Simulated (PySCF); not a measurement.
HfN3H8O at 2 levels of theory: results, times and hardware

HfN3H8O has 13 atoms, and is taken here with a charge of +1 and with spin multiplicity 1. A run at the TPSSh level (128 basis functions) took 15 s in PySCF, on 2 threads of an Arm Neoverse V1, building on an earlier run.

Neighbour distances: Hf–O 2.24 Å, Hf–N 2.00 Å, O–H 0.97 Å, N–H 1.02 Å. Single points with forces, computed with PySCF 2.14.0. Settings: Hf def2-SVP with ECP60, N def2-SVP, H def2-SVP, O def2-SVP (128 functions); density fitting; started from an earlier run. Each run used 2 threads of an Arm Neoverse V1.

Method  Energy (hartree)  HOMO–LUMO gap (eV)  Wall time
PBE     −291.79303        4.54                11 s
TPSSh   −292.05167        5.64                15 s

No ratio is drawn from the two times, because of a start from an earlier run.

The TPSSh run was launched with:
    OMP_NUM_THREADS=2 python run.py

Each time is the wall time of a single run on a shared host, where other jobs can slow it. The results hold for the settings shown, and need not be converged.
